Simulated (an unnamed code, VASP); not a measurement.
# Hf3TiO8: results and run times by method

The system is a crystal of composition Hf3TiO8. A run at the HSE06 level (12 atoms, 4×4×4 k mesh) needed 70 s in the unnamed code, on 8 threads of an AMD EPYC 7R43 (Zen 3).

Cell: 12 atoms, space group P-43m, edges of 5.033 Å, angles of 90°, 10.62 Å³ per atom. Single points with forces and stress, run with the unnamed code. Settings: no spin polarisation.

| Method | Basis | k mesh | Gap (eV) | Pressure (GPa) | Largest force (eV/Å) | Wall time | Hardware |
| --- | --- | --- | --- | --- | --- | --- | --- |
| PBEsol | PAW (an earlier set), 420 eV | 4×4×4 | 3.45 | 0.0 | 0.001 | 6.8 s | 3 threads, Intel Xeon at 2.3 GHz |
| r²SCAN | PAW (an earlier set), 500 eV | 6×6×6 | 3.91 | 2.2 | 0.053 | 24 s | 8 threads, Intel Xeon Platinum 8259CL (Cascade Lake) |
| HSE06 | PAW (an earlier set), 420 eV | 4×4×4 | 5.20 | 1.4 | 0.262 | 70 s | 8 threads, AMD EPYC 7R43 (Zen 3) |

No ratio to PBEsol is drawn for r²SCAN or HSE06, since the runs differ in hardware and settings. From PBEsol to HSE06 the gap goes from 3.45 to 5.20 eV.

Starting cell: 12 atoms, space group P-43m, edges of 5.049, 5.049 and 5.050 Å, angles of 90°, 10.73 Å³ per atom. Relaxation of cell and atoms, computed with VASP 6.6.1. Settings: plane waves to 660 eV with PAW (Hf_pv, O, Ti_sv); a 6×6×6 k mesh; no spin polarisation; r²SCAN. Result: relaxed volume 10.59 Å³/atom, gap 3.87 eV.

The HSE06 run was launched with `dft run input.yaml --threads 8 --pin off --max-ram 22528MiB --backend cpu --events-out ev --progress --plain --runs-dir out`.

Times are wall-clock times, each measured once on a shared host, where other jobs can slow it. The times of the unnamed code are those of a development build of December 2026. Gaps are read on the k mesh, which can miss the band edges. Results belong to these settings; their convergence is not shown here.
